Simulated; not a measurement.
# Timings for C3H3BrF2: HF and r²SCAN

C3H3BrF2 (SMILES FCC(F)=CBr) has 9 atoms, and is taken here as neutral and with spin multiplicity 1. A run at the r²SCAN-D4/def2-SVP level (117 basis functions) took 2.1 s, on 2 threads of an Intel Xeon.

Neighbour distances: C–Br 1.88 Å, C–F 1.34 to 1.36 Å, C–C 1.32 to 1.50 Å, C–H 1.08 to 1.10 Å. Single points, run with an electronic-structure code. Hardware for each run: 2 threads of an Intel Xeon.
- r²SCAN-D4 (def2-SVP, 117 functions; no search from other starts): 2.1 s; energy −2889.21100 hartree
- HF (STO-3G, 46 functions): 0.47 s; energy −2854.65708 hartree

No cost ratio is given, since the runs differ in settings.

The r²SCAN-D4/def2-SVP run was launched with `dft run input.yaml --threads 2 --pin off --max-ram 4350MiB --events-out events.jsonl --progress --plain --runs-dir runs`.

Times are wall-clock times, each measured once on a host shared with other jobs, which makes it rough. The program was a development build of December 2026, and later builds may differ in speed. Unless noted, its times include a search for a lower state from other starts. The results hold for the settings shown, and need not be converged.
